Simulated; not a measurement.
# What HF and r²SCAN cost for C2H5BK

C2H5BK has 9 atoms, and is taken here as neutral and with spin multiplicity 2. A run at the r²SCAN-D4/def2-SVP level (91 basis functions) needed 5.7 s, on 2 threads of an Arm Neoverse N1. Every run below took under ten seconds.

Neighbour distances include: K–B 3.54 Å, C–C 1.35 Å, B–C 1.53 Å, C–H 1.08 to 1.09 Å. Single points, computed with an electronic-structure code. Settings: unrestricted. Hardware for each run: 2 threads of an Arm Neoverse N1.

| Method | Basis | Energy (hartree) | Wall time | Notes |
| --- | --- | --- | --- | --- |
| r²SCAN-D4 | def2-SVP (91 functions) | −703.68240 | 5.7 s | no search from other starts |
| HF | STO-3G (33 functions) | −695.11428 | 0.36 s |  |

No cost ratio is given, since the runs differ in settings. ⟨S²⟩ of the unrestricted determinant reaches 1.07, against 0.75 for a pure spin state.

The r²SCAN-D4/def2-SVP run was launched with `dft run input.yaml --threads 2 --pin off --max-ram 4350MiB --events-out events.jsonl --progress --plain --runs-dir runs`.

Times are wall-clock times, each measured once on a shared host, where other jobs can slow it. The program was a development build of December 2026, and later builds may differ in speed. Unless noted, its times include a search for a lower state from other starts. The results hold for the settings shown, and need not be converged.
